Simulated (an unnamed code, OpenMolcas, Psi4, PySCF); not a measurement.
# CH5AlO2: results and run times by method

CH5AlO2 (SMILES [CH3][Al]([OH])[OH]) has 9 atoms, and is taken here as neutral and with spin multiplicity 1. A run at the CCSD(T)/def2-SVP level (85 basis functions) took 9.9 s in the unnamed code, on 1 thread of an AMD EPYC 9R14 (Zen 4).

Neighbour distances: Al–O 1.70 Å, Al–C 1.93 Å, O–H 0.95 Å, C–H 1.09 Å. Single points, run with the unnamed code. Settings: def2-SVP (85 functions). Each one ran with 1 thread of an AMD EPYC 9R14 (Zen 4).

| Method | Energy (hartree) | Correlation energy (hartree) | HOMO–LUMO gap (eV) | Wall time | Notes |
| --- | --- | --- | --- | --- | --- |
| BLYP | −433.82858 | – | 6.01 | 3.3 s |  |
| PBE | −433.52389 | – | 6.15 | 3.3 s |  |
| r²SCAN | −433.75878 | – | 7.17 | 6.3 s |  |
| HF | −432.31989 | – | 14.63 | 1.4 s |  |
| HSE06 | −433.54422 | – | 7.90 | 5.1 s |  |
| PBE0 | −433.55939 | – | 8.68 | 4.2 s |  |
| ωB97M-V | −433.79595 | – | 12.51 | 32 s |  |
| B2PLYP | −433.58738 | – | – | 6.3 s | 8 frozen orbitals |
| MP2 | −432.90468 | −0.58479 | – | 1.6 s | 8 frozen orbitals |
| RPA@PBE | −433.20111 | −0.91510 | – | 7.2 s | 8 frozen orbitals |
| CCSD(T) | −432.94774 | −0.62786 | – | 9.9 s | 8 frozen orbitals |

At the same numerical settings on the same kind of machine, B2PLYP took about 1.9 times as long as PBE, MP2 about 0.48 times and RPA@PBE about 2.2 times. A ratio under one can come from fewer iterations or a quieter host. No ratio to PBE is drawn for CCSD(T), since the runs differ in settings. MP2 gives 93 % of the correlation energy of CCSD(T).

The geometry is the same as above. Single points, computed with Psi4 1.11.

| Method | Basis | Energy (hartree) | Correlation energy (hartree) | HOMO–LUMO gap (eV) | Dipole (D) | Hardware | Notes |
| --- | --- | --- | --- | --- | --- | --- | --- |
| PBE | def2-SVP (85 functions) | −433.52389 | – | 6.15 | 1.91 | 1 thread, Intel Xeon 6975P-C (Granite Rapids) | also forces |
| TPSS | def2-SVP (85 functions) | −433.92131 | – | 6.49 | 1.99 | 1 thread, Intel Xeon 6975P-C (Granite Rapids) | also forces |
| HF | def2-SVP (85 functions) | −432.31989 | – | 14.63 | 2.15 | 1 thread, Intel Xeon 6975P-C (Granite Rapids) | also forces |
| B3LYP | 6-31G* (74 functions) | −434.10200 | – | 8.01 | 1.94 | 1 thread, Intel Xeon Platinum 8259CL (Cascade Lake) | Cartesian functions; also forces |
| B2PLYP | def2-SVP (85 functions) | −433.58733 | – | – | – | 1 thread, Intel Xeon 6975P-C (Granite Rapids) | 8 frozen orbitals; density fitting for correlation |
| MP2 | def2-SVP (85 functions) | −432.90468 | −0.58479 | – | – | 1 thread, Intel Xeon 6975P-C (Granite Rapids) | 8 frozen orbitals |
| MP3 | def2-SVP (85 functions) | −432.92495 | −0.60507 | – | – | 1 thread, Intel Xeon 6975P-C (Granite Rapids) | 8 frozen orbitals |
| CCSD | def2-SVP (85 functions) | −432.93466 | −0.61477 | – | – | 1 thread, Intel Xeon 6975P-C (Granite Rapids) | 8 frozen orbitals |

MP2/def2-SVP gives 95 % of the correlation energy of CCSD/def2-SVP.

The geometry is the same as above. Single points, computed with PySCF 2.14.0. Settings: def2-SVP (85 functions).

| Method | Energy (hartree) | Correlation energy (hartree) | HOMO–LUMO gap (eV) | Dipole (D) | Hardware | Notes |
| --- | --- | --- | --- | --- | --- | --- |
| PBE | −433.52389 | – | 6.15 | 1.91 | 1 thread, Arm Neoverse V2 |  |
| r²SCAN | −433.75878 | – | 7.17 | 2.00 | 1 thread, Arm Neoverse V2 |  |
| HF | −432.31989 | – | 14.63 | 2.15 | 1 thread, Arm Neoverse V1 | also forces |
| PBE0 | −433.55939 | – | 8.68 | 1.96 | 1 thread, Arm Neoverse V2 |  |
| B2PLYP | −433.58738 | – | – | – | 1 thread, Arm Neoverse V2 | 8 frozen orbitals |
| CCSD(T) | −432.94774 | −0.62786 | – | – | 1 thread, Arm Neoverse V2 | 8 frozen orbitals |

The geometry is the same as above. Single points, computed with OpenMolcas 26.06. Settings: def2-SVP (85 functions). Hardware for each run: 1 thread of an Intel Xeon Platinum 8259CL (Cascade Lake).

| Method | Energy (hartree) | Correlation energy (hartree) | HOMO–LUMO gap (eV) | Dipole (D) | Notes |
| --- | --- | --- | --- | --- | --- |
| PBE | −433.52389 | – | 6.15 | 1.91 | also forces |
| r²SCAN | −433.75878 | – | 7.17 | 2.00 | also forces |
| HF | −432.31989 | – | 14.63 | 2.15 | also forces |
| PBE0 | −433.55939 | – | 8.68 | 1.96 | also forces |
| B2PLYP | −433.58738 | – | – | – | 8 frozen orbitals |
| MP2 | −432.90468 | −0.58479 | – | – | 8 frozen orbitals |
| CCSD(T) | −432.94774 | −0.62786 | – | – | 8 frozen orbitals |

MP2 gives 93 % of the correlation energy of CCSD(T).

The CCSD(T)/def2-SVP (unnamed code) run was launched with `dft run job.yaml --threads 1 --pin off --max-ram 3480MiB --events-out events.jsonl --progress --plain --runs-dir runs`.

Times are wall-clock times, each measured once on a shared host, where other jobs can slow it. The times of the unnamed code are those of a development build of December 2026. Unless noted, its times include a search for a lower state from other starts. Results belong to these settings; their convergence is not shown here.
